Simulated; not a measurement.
# What PBE and CCSD(T) cost for HfHClF4

HfHClF4 has 7 atoms, and is taken here as neutral and with spin multiplicity 1. A run at the CCSD(T)/def2-TZVPP level (236 basis functions) took 3.1 min, on 8 threads of an Arm Neoverse V1. Every run below took under five minutes.

Neighbour distances: Hf–Cl 3.02 Å, Hf–F 1.89 to 1.92 Å, Cl–H 1.28 Å. Single points, run with an electronic-structure code. Settings: core potential. Each run used 8 threads of an Arm Neoverse V1.

| Method | Basis | Energy (hartree) | Correlation energy (hartree) | HOMO–LUMO gap (eV) | Wall time | Notes |
| --- | --- | --- | --- | --- | --- | --- |
| LDA | def2-TZVPP (236 functions) | −904.62432 | – | – | 0.90 s |  |
| PBE-D4 | def2-TZVPP (236 functions) | −908.22299 | – | – | 1.2 s |  |
| B97M-V | def2-TZVPP (236 functions) | −908.50584 | – | – | 6.0 s |  |
| r²SCAN-D4 | def2-TZVPP (236 functions) | −908.59804 | – | – | 3.0 s |  |
| B3LYP-D4 | def2-TZVPP (236 functions) | −908.80274 | – | – | 1.6 s |  |
| PBE0-D4 | def2-TZVPP (236 functions) | −908.21542 | – | 9.84 | 2.0 s |  |
| ωB97M-V | def2-TZVPP (236 functions) | −908.56691 | – | – | 6.0 s |  |
| PBE-QIDH | def2-TZVPP (236 functions) | −908.00639 | – | – | 3.4 s | 9 frozen orbitals |
| MP2 | def2-QZVPP (409 functions) | −907.60987 | −1.69716 | – | 8.5 s | 9 frozen orbitals |
| RPA@PBE | def2-TZVPP (236 functions) | −908.06739 | −2.28906 | – | 3.6 s | 9 frozen orbitals |
| CCSD(T) | def2-TZVPP (236 functions) | −907.46933 | −1.58896 | – | 3.1 min | 9 frozen orbitals |

On like hardware and at like settings, PBE-QIDH/def2-TZVPP took about 2.7 times as long as PBE-D4/def2-TZVPP, RPA@PBE/def2-TZVPP about 2.9 times and CCSD(T)/def2-TZVPP about 150 times. No ratio to PBE-D4/def2-TZVPP is drawn for MP2/def2-QZVPP, since the runs differ in settings.

The CCSD(T)/def2-TZVPP run was launched with `dft run in.yaml --threads 8 --pin off --events-out ev --progress --plain --max-ram 19148MiB`.

Each time is the wall time of a single run on a shared host, where other jobs can slow it. The program was a development build of December 2026, and later builds may differ in speed. Unless noted, its times include a search for a lower state from other starts. The results hold for the settings shown, and need not be converged.
